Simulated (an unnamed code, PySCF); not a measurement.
# What PBE and CCSD(T) cost for CFO

CFO has 3 atoms, and is taken here as neutral and with spin multiplicity 2. A run at the CCSD(T)/def2-SVP level (42 basis functions) took 2.3 s in the unnamed code, on 1 thread of an Intel Xeon Platinum 8259CL (Cascade Lake).

Neighbour distances: C–F 1.32 Å, C–O 1.17 Å. Single points, run with the unnamed code. Settings: def2-SVP (42 functions); unrestricted. Hardware for each run: 1 thread of an Intel Xeon Platinum 8259CL (Cascade Lake).

| Method | Energy (hartree) | Correlation energy (hartree) | Wall time | Notes |
| --- | --- | --- | --- | --- |
| PBE | −212.73001 | – | 0.83 s |  |
| SVWN5 | −211.43334 | – | 0.42 s |  |
| r²SCAN | −212.84007 | – | 1.6 s |  |
| HF | −211.94114 | – | 0.32 s |  |
| B3LYP | −212.93707 | – | 1.1 s |  |
| PBE0-D4 | −212.72148 | – | 1.2 s |  |
| ωB97M-V | −212.87965 | – | 4.2 s |  |
| B2PLYP | −212.76654 | – | 1.4 s | 3 frozen orbitals |
| MP2 | −212.41256 | −0.47142 | 0.44 s | 3 frozen orbitals |
| RPA@PBE | −212.61072 | −0.70306 | 1.1 s | 3 frozen orbitals |
| CCSD(T) | −212.43390 | −0.49276 | 2.3 s | 3 frozen orbitals |

No ratio to PBE is drawn for the higher levels, because of different settings or searches for a lower state. MP2 gives 96 % of the correlation energy of CCSD(T).

Another geometry was used too. Neighbour distances: C–F 1.32 Å, C–O 1.16 Å. Single points, run with PySCF 2.14.0. Settings: cc-pVDZ (42 functions); unrestricted. Hardware for each run: 1 thread of an Arm Neoverse V1.

| Method | Energy (hartree) | Correlation energy (hartree) | Dipole (D) | Notes |
| --- | --- | --- | --- | --- |
| PBE | −212.90261 | – | 0.69 |  |
| r²SCAN | −213.01974 | – | 0.77 |  |
| PBE0 | −212.89705 | – | 0.75 |  |
| B2PLYP | −212.94602 | – | – | 3 frozen orbitals |
| CCSD(T) | −212.62114 | −0.49453 | – | 3 frozen orbitals |

No ratio to PBE is drawn for the higher levels, since the runs differ in settings.

The CCSD(T)/def2-SVP run was launched with `dft run run.yaml --threads 1 --pin off --max-ram 3480MiB --events-out events.jsonl --progress --plain --runs-dir runs`.

Each time is the wall time of a single run on a shared host, where other jobs can slow it. The times of the unnamed code are those of a development build of December 2026. Unless noted, its times include a search for a lower state from other starts. Results belong to these settings; their convergence is not shown here.
